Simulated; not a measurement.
# How long does CCSD(T) take for CH4ClF2NTi?

CH4ClF2NTi has 10 atoms, and is taken here as neutral and with spin multiplicity 1. A run at the CCSD(T)/def2-TZVPP level (286 basis functions) finished in 22 s, on one NVIDIA H100 GPU and 2 threads of an AMD EPYC 7R13 (Zen 3). Every run below took under a minute.

Neighbour distances include: Ti–Cl 2.21 Å, Ti–F 1.75 to 1.76 Å, Ti–N 1.84 Å, Ti–C 2.94 Å. Single points, run with an electronic-structure code. Each run used one NVIDIA H100 GPU and 2 threads of an AMD EPYC 7R13 (Zen 3).

| Method | Basis | Energy (hartree) | Correlation energy (hartree) | HOMO–LUMO gap (eV) | Dipole (D) | Wall time | Notes |
| --- | --- | --- | --- | --- | --- | --- | --- |
| LDA | def2-TZVPP (286 functions) | −1599.43143 | – | 3.02 | – | 4.5 s |  |
| BLYP-D4 | def2-TZVPP (286 functions) | −1605.03193 | – | 3.09 | – | 8.5 s |  |
| B97M-V | def2-TZVPP (286 functions) | −1604.61287 | – | 3.54 | – | 6.0 s |  |
| r²SCAN-D4 | def2-TZVPP (286 functions) | −1604.84246 | – | 3.47 | 3.58 | 7.0 s | also forces |
| HSE06-D4 | def2-TZVPP (286 functions) | −1604.33756 | – | 4.69 | – | 8.0 s |  |
| PBE0-D4 | def2-TZVPP (286 functions) | −1604.36697 | – | 5.48 | – | 3.7 s |  |
| ωB97X-V | def2-TZVPP (286 functions) | −1604.72241 | – | 10.12 | – | 11 s |  |
| B2PLYP | def2-TZVPP (286 functions) | −1604.54632 | – | – | – | 10 s | 14 frozen orbitals |
| MP2 | def2-QZVPP (511 functions) | −1603.48980 | −1.64364 | – | – | 8.0 s | 14 frozen orbitals |
| RPA@PBE | def2-TZVPP (286 functions) | −1604.02938 | −2.35786 | – | – | 7.0 s | 14 frozen orbitals |
| CCSD(T) | def2-TZVPP (286 functions) | −1603.41248 | −1.60809 | – | – | 22 s | 14 frozen orbitals |

No ratio to LDA/def2-TZVPP is drawn for the higher levels, because of different settings or a GPU on a shared host.

The CCSD(T)/def2-TZVPP run was launched with `dft run in.yaml --threads 2 --pin off --events-out ev --progress --plain --max-ram 32768MiB --backend cuda --devices 0, --max-vram 18GiB`.

Times are wall-clock times, each measured once on a host shared with other jobs, which makes it rough. Other jobs may have used the GPU too. The program was a development build of December 2026, and later builds may differ in speed. Unless noted, its times include a search for a lower state from other starts. Results belong to these settings; their convergence is not shown here.
